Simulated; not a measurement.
# Timings for C5H6F2S: HF and r²SCAN

C5H6F2S (SMILES CC1CSC1=C(F)F) has 14 atoms, and is taken here as neutral and with spin multiplicity 1. A run at the r²SCAN-D4/def2-SVP level (146 basis functions) took 2.0 s, on 4 threads of an Arm Neoverse V2. Every run below took under ten seconds.

Neighbour distances: C–S 1.76 to 1.84 Å, C–F 1.33 to 1.34 Å, C–C 1.32 to 1.54 Å, C–H 1.09 Å. Single points, run with an electronic-structure code. Each run used 4 threads of an Arm Neoverse V2.
- r²SCAN-D4 (def2-SVP, 146 functions; no search from other starts): 2.0 s; energy −791.32454 hartree
- HF (STO-3G, 50 functions): 0.20 s; energy −779.74893 hartree

No cost ratio is given, since the runs differ in settings.

The r²SCAN-D4/def2-SVP run was launched with `dft run input.yaml --threads 4 --pin off --max-ram 7830MiB --events-out events.jsonl --progress --plain --runs-dir runs`.

Each time is the wall time of a single run on a host shared with other jobs, which makes it rough. The times of the program are those of a development build of December 2026. Unless noted, its times include a search for a lower state from other starts. The results hold for the settings shown, and need not be converged.
